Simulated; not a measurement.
# ScNH4O2: results and run times by method

ScNH4O2 has 8 atoms, and is taken here with a charge of +1 and with spin multiplicity 2. A run at the PBE0/def2-TZVPD level (201 basis functions) finished in 13 s, on 2 threads of an Arm Neoverse V1. Every run below took under a minute.

Neighbour distances: Sc–O 1.86 Å, Sc–N 1.98 Å, O–H 0.96 Å, N–H 1.02 Å. Single point, computed with an electronic-structure code. Settings: def2-TZVPD (201 functions); unrestricted. PBE0 took 13 s on 2 threads of an Arm Neoverse V1. Result: energy −967.82814 hartree.

Another geometry was used too. Neighbour distances: Sc–O 1.87 Å, Sc–N 1.99 Å, O–H 0.95 Å, N–H 1.01 Å. Single point with forces, run with an electronic-structure code. Settings: 6-31G (62 functions); restricted open-shell. PBEsol took 6.0 s on 4 threads of an Arm Neoverse V2. Result: energy −966.00715 hartree.

The PBE0/def2-TZVPD run was launched with `dft run input.yaml --threads 2 --pin off --max-ram 5220MiB --events-out events.jsonl --progress --plain --runs-dir runs`.

Times are wall-clock times, each measured once on a shared host, where other jobs can slow it. The times of the program are those of a development build of December 2026. Unless noted, its times include a search for a lower state from other starts. Results belong to these settings; their convergence is not shown here.
